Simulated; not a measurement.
# What PBE and PBE-QIDH cost for C5HMnO5

C5HMnO5 has 12 atoms, and is taken here as neutral and with spin multiplicity 3, which need not be its ground state. A run at the PBE-QIDH/def2-TZVP level (361 basis functions) needed 28 s, on 4 threads of an Intel Xeon 6975P-C (Granite Rapids), building on an earlier run. Every run below took under a minute.

Neighbour distances: Mn–C 1.82 to 2.30 Å, C–O 1.16 to 1.17 Å, Mn–H 1.60 Å. Single points, computed with an electronic-structure code. Settings: def2-TZVP (361 functions); unrestricted; no search from other starts; started from an earlier run. Hardware for each run: 4 threads of an Intel Xeon 6975P-C (Granite Rapids).
- PBE-D4: 5.5 s; energy −1717.71532 hartree
- r²SCAN-D4: 11 s; energy −1718.21338 hartree
- LC-ωPBE: 19 s; energy −1717.87678 hartree
- PBE0-D4: 17 s; energy −1717.62486 hartree
- PBE-QIDH (15 frozen orbitals): 28 s; energy −1717.36983 hartree

No ratio to PBE-D4 is drawn for the higher levels, because of a start from an earlier run. ⟨S²⟩ of the unrestricted determinant reaches 2.43, against 2.00 for a pure spin state.

The PBE-QIDH run was launched with `dft run in.yaml --threads 4 --pin off --events-out ev --progress --plain --max-ram 9574MiB`.

Each time is the wall time of a single run on a host shared with other jobs, which makes it rough. The program was a development build of December 2026, and later builds may differ in speed. Results belong to these settings; their convergence is not shown here.
